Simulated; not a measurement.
# The cost of calculations on AlPH3

AlPH3 has 5 atoms, and is taken here with a charge of +1 and with spin multiplicity 1. A run at the CCSDT(Q)/cc-pVTZ level (110 basis functions) took 18 s, on one NVIDIA H100 GPU and 2 threads of an AMD EPYC 7R13 (Zen 3). Every run below took under a minute.

Neighbour distances: Al–P 2.34 Å, P–H 1.42 Å, Al–H 1.61 Å. Single points, computed with an electronic-structure code.

| Method | Basis | Energy (hartree) | Correlation energy (hartree) | Wall time | Hardware | Notes |
| --- | --- | --- | --- | --- | --- | --- |
| PBE | cc-pVTZ (110 functions) | −584.98447 | – | 2.2 s | 1 thread, AMD EPYC 7R13 (Zen 3) | unrestricted |
| r²SCAN | cc-pVTZ (110 functions) | −585.22585 | – | 10 s | 1 thread, AMD EPYC 7R13 (Zen 3) | unrestricted |
| HF | cc-pVTZ (110 functions) | −584.12692 | – | 4.3 s | 1 thread, AMD EPYC 7R13 (Zen 3) | unrestricted |
| B3LYP | cc-pVTZ (110 functions) | −585.32856 | – | 2.9 s | 1 thread, AMD EPYC 7R13 (Zen 3) | unrestricted |
| PBE0 | cc-pVTZ (110 functions) | −585.03615 | – | 2.8 s | 1 thread, AMD EPYC 7R13 (Zen 3) | unrestricted |
| ωB97M-V | cc-pVTZ (110 functions) | −585.23645 | – | 11 s | 1 thread, AMD EPYC 7R13 (Zen 3) | unrestricted |
| PBE-QIDH | cc-pVTZ (110 functions) | −584.85745 | – | 6.0 s | 1 thread, AMD EPYC 7R13 (Zen 3) | 10 frozen orbitals; unrestricted |
| MP2 | 6-31++G** (64 functions) | −584.23397 | −0.16368 | 0.48 s | 1 thread, Arm Neoverse V1 | 10 frozen orbitals |
| RPA@PBE | cc-pVTZ (110 functions) | −584.53047 | −0.43032 | 4.4 s | 1 thread, AMD EPYC 7R13 (Zen 3) | 10 frozen orbitals; unrestricted |
| CCSD(T) | cc-pVTZ (110 functions) | −584.38584 | −0.25981 | 3.5 s | 1 thread, AMD EPYC 7R13 (Zen 3) | 10 frozen orbitals |
| CCSDT(Q) | cc-pVTZ (110 functions) | −584.38784 | −0.26181 | 18 s | 1 × NVIDIA H100 + 2 threads, AMD EPYC 7R13 (Zen 3) | 10 frozen orbitals |

No ratio to PBE/cc-pVTZ is drawn for the higher levels, because of different hardware or settings or searches for a lower state. ⟨S²⟩ of the unrestricted determinant reaches 0.26, against 0.00 for a pure spin state. CCSDT(Q)/cc-pVTZ lies 2.00 millihartree below CCSD(T)/cc-pVTZ.

The CCSDT(Q)/cc-pVTZ run was launched with `dft run in.yaml --threads 2 --pin off --events-out ev --progress --plain --max-ram 24576MiB --backend cuda --devices 0, --max-vram 18GiB`.

Times are wall-clock times, each measured once on a host shared with other jobs, which makes it rough. Other jobs may have used the GPU too. The program was a development build of December 2026, and later builds may differ in speed. Unless noted, its times include a search for a lower state from other starts. Results belong to these settings; their convergence is not shown here.
